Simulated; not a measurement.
# Timings for C4H9NS: r²SCAN, CCSD(T) and more

C4H9NS (SMILES NC1CC(S)C1) has 15 atoms, and is taken here as neutral and with spin multiplicity 1. A run at the CCSD(T)/def2-SVP level (133 basis functions) took 53 s, on 2 threads of an Intel Xeon at 2.5 GHz (Skylake/Cascade Lake).

Neighbour distances include: C–S 1.82 Å, C–N 1.43 Å, C–C 1.54 to 1.55 Å, S–H 1.35 Å. Single points, run with an electronic-structure code. Each one ran with 2 threads of an Intel Xeon at 2.5 GHz (Skylake/Cascade Lake).
- MP2 (def2-TZVPP, 323 functions; 10 frozen orbitals): 35 s; energy −609.81782 hartree, correlation energy −1.07333 hartree
- CCSD(T) (def2-SVP, 133 functions; 10 frozen orbitals): 53 s; energy −609.33246 hartree, correlation energy −0.96142 hartree

No ratio is drawn from the two times, since the runs differ in settings.

Another geometry was used too. Neighbour distances include: C–S 1.82 Å, C–N 1.44 Å, C–C 1.53 to 1.55 Å, S–H 1.33 Å. Single point, run with an electronic-structure code. Settings: def2-SVP (133 functions); no search from other starts. r²SCAN-D4 took 3.6 s on 4 threads of an Arm Neoverse N1. Result: energy −610.31634 hartree.

The CCSD(T)/def2-SVP run was launched with `dft run input.yaml --threads 2 --pin off --max-ram 5220MiB --events-out events.jsonl --progress --plain --runs-dir runs`.

Times are wall-clock times, each measured once on a shared host, where other jobs can slow it. The program was a development build of December 2026, and later builds may differ in speed. Unless noted, its times include a search for a lower state from other starts. The results hold for the settings shown, and need not be converged.
